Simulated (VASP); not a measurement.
# How long does r²SCAN take for CdS5?

The system is a crystal of composition CdS5. A run at the r²SCAN level (6 atoms, 8×8×8 k mesh) needed 20 min in VASP, with 1 MPI rank on an AMD EPYC (Zen 5).

Cell: 6 atoms, space group I4/m, edges of 5.744 Å, angles of 113.3°, 113.3° and 102.1°, 24.02 Å³ per atom. Single points with forces, stress and fields on a grid, run with VASP 6.6.1. Settings: an 8×8×8 k mesh; no spin polarisation.
- PBE (plane waves to 520 eV with PAW (Cd, S)): 4.2 min with 1 MPI rank on an AMD EPYC 9R45 (Zen 5); no gap, pressure −0.1 GPa, largest force 0.109 eV/Å
- r²SCAN (plane waves to 550 eV with PAW (Cd, S)): 20 min with 1 MPI rank on an AMD EPYC (Zen 5); no gap, pressure −1.9 GPa, largest force 0.291 eV/Å

No ratio is drawn from the two times, since the runs differ in hardware and settings. The time of r²SCAN includes a first step with PBE, which took 4.5 min.

Each step of the r²SCAN run was launched with `mpirun -np 1 vasp_std > vasp.out`.

Times are wall-clock times, each measured once on a host shared with other jobs, which makes it rough. The results hold for the settings shown, and need not be converged.
